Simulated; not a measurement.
C2H3OZn at 2 levels of theory: results, times and hardware

C2H3OZn has 7 atoms, and is taken here as neutral and with spin multiplicity 2. A run at the r²SCAN-D4/def2-SVP level (88 basis functions) needed 2.8 s, on 2 threads of an Arm Neoverse V2.

Neighbour distances include: Zn–O 2.17 Å, Zn–C 2.09 to 2.25 Å, C–O 1.22 Å, C–C 1.41 Å. Single points, run with an electronic-structure code. Settings: unrestricted. Each run used 2 threads of an Arm Neoverse V2.

Method     Basis                    Energy (hartree)  Wall time  Notes
r²SCAN-D4  def2-SVP (88 functions)  −1932.07802       2.8 s      no search from other starts
HF         STO-3G (36 functions)    −1907.67296       2.5 s

No cost ratio is given, since the runs differ in settings. ⟨S²⟩ of the unrestricted determinant reaches 2.39, against 0.75 for a pure spin state.

The r²SCAN-D4/def2-SVP run was launched with:
    dft run input.yaml --threads 2 --pin off --max-ram 4350MiB --events-out events.jsonl --progress --plain --runs-dir runs

Each time is the wall time of a single run on a shared host, where other jobs can slow it. The program was a development build of December 2026, and later builds may differ in speed. Unless noted, its times include a search for a lower state from other starts. Results belong to these settings; their convergence is not shown here.
